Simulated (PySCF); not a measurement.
# How long does B97-2 take for C5H6O2?

C5H6O2 (SMILES COC1=CCC1=O) has 13 atoms, and is taken here as neutral and with spin multiplicity 1. An NMR calculation at the B97-2/pcSseg-1 level (149 basis functions) needed 14 s in PySCF, on 1 thread of an Intel Xeon Platinum 8488C (Sapphire Rapids). Every run below took under a minute.

Neighbour distances: C–O 1.20 to 1.42 Å, C–C 1.35 to 1.54 Å, C–H 1.07 to 1.09 Å. NMR calculations, computed with PySCF 2.14.0 (with in-house routines). Settings: density fitting. Each one ran with 1 thread of an Intel Xeon Platinum 8488C (Sapphire Rapids).
- B97-D (pcSseg-1, 149 functions; also field gradients and a triplet excitation): 24 s; mean C shielding 66.8 ppm, mean H shielding 27.65 ppm, HOMO–LUMO gap 3.55 eV
- B97-2 (pcSseg-1, 149 functions): 14 s; mean C shielding 69.7 ppm, mean H shielding 27.66 ppm, HOMO–LUMO gap 5.34 eV
- PBE0 (STO-3G, 41 functions; continuum solvent, water): 3.4 s; mean C shielding 143.5 ppm, mean H shielding 29.58 ppm, HOMO–LUMO gap 6.00 eV

No ratio to B97-D/pcSseg-1 is drawn for B97-2/pcSseg-1 or PBE0/STO-3G, since the runs differ in settings.

Each time is the wall time of a single run on a shared host, where other jobs can slow it. Results belong to these settings; their convergence is not shown here.
